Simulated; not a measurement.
How long does CCSD(T) take for CH2NS2?

CH2NS2 has 6 atoms, and is taken here with a charge of −1 and with spin multiplicity 1. A run at the CCSD(T)/def2-TZVPPD level (210 basis functions) needed 96 s, on 2 threads of an Arm Neoverse V2. Every run below took under five minutes.

Neighbour distances: S–S 2.03 Å, C–S 1.68 Å, C–N 1.35 Å, N–H 1.00 to 1.02 Å. Single points, run with an electronic-structure code. Settings: def2-TZVPPD (210 functions). Hardware for each run: 2 threads of an Arm Neoverse V2.

Method     Energy (hartree)  Correlation energy (hartree)  HOMO–LUMO gap (eV)  Wall time  Notes
PBE-D4     −890.06687        –                             –                   2.7 s
r²SCAN-D4  −890.40124        –                             –                   6.5 s
B3LYP-D4   −890.55244        –                             –                   4.0 s
PBE0-D4    −890.12352        –                             3.53                3.8 s
ωB97M-V    −890.43131        –                             –                   12 s
CCSD(T)    −889.36601        −0.79174                      –                   96 s       12 frozen orbitals

At the same numerical settings on the same kind of machine, r²SCAN-D4 took about 2.4 times as long as PBE-D4, ωB97M-V about 4.4 times and CCSD(T) about 35 times.

The CCSD(T) run was launched with:
    dft run in.yaml --threads 2 --pin off --events-out ev --progress --plain --max-ram 4352MiB

Each time is the wall time of a single run on a host shared with other jobs, which makes it rough. The program was a development build of December 2026, and later builds may differ in speed. Unless noted, its times include a search for a lower state from other starts. The results hold for the settings shown, and need not be converged.
